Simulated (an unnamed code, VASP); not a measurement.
# MgCd2Sb2: results and run times by method

The system is a crystal of composition MgCd2Sb2. A run at the r²SCAN level (5 atoms, 6×6×4 k mesh) took 11 s in the unnamed code, on 2 threads of an Arm Neoverse V2.

Cell: 5 atoms, space group P-3m1, edges of 4.562, 4.562 and 7.427 Å, angles of 90°, 90° and 120°, 26.77 Å³ per atom. Single points with forces, stress and bands on a path, run with the unnamed code. Settings: a 6×6×4 k mesh; no spin polarisation. Each one ran with 2 threads of an Arm Neoverse V2.
- PBE (plane waves to 420 eV with PAW): 5.0 s; no gap, pressure 1.3 GPa, largest force 0.235 eV/Å
- r²SCAN (plane waves to 500 eV with PAW): 11 s; no gap, pressure 0.0 GPa, largest force 0.002 eV/Å

No cost ratio is given, since the runs differ in settings.

Starting cell: 5 atoms, space group P-3m1, edges of 4.517, 4.517 and 7.347 Å, angles of 90°, 90° and 120°, 25.97 Å³ per atom. Relaxation of cell and atoms, computed with VASP 6.6.1. Settings: plane waves to 660 eV with PAW (Cd, Mg, Sb); a 6×6×4 k mesh; no spin polarisation; r²SCAN+rVV10. Result: relaxed volume 26.42 Å³/atom, no gap.

r²SCAN+rVV10 includes a first relaxation with PBE.

The r²SCAN run was launched with `dft run input.yaml --threads 2 --pin off --max-ram 3686MiB --backend cpu --events-out ev --progress --plain --runs-dir out`.

Times are wall-clock times, each measured once on a shared host, where other jobs can slow it. The times of the unnamed code are those of a development build of December 2026. The results hold for the settings shown, and need not be converged.
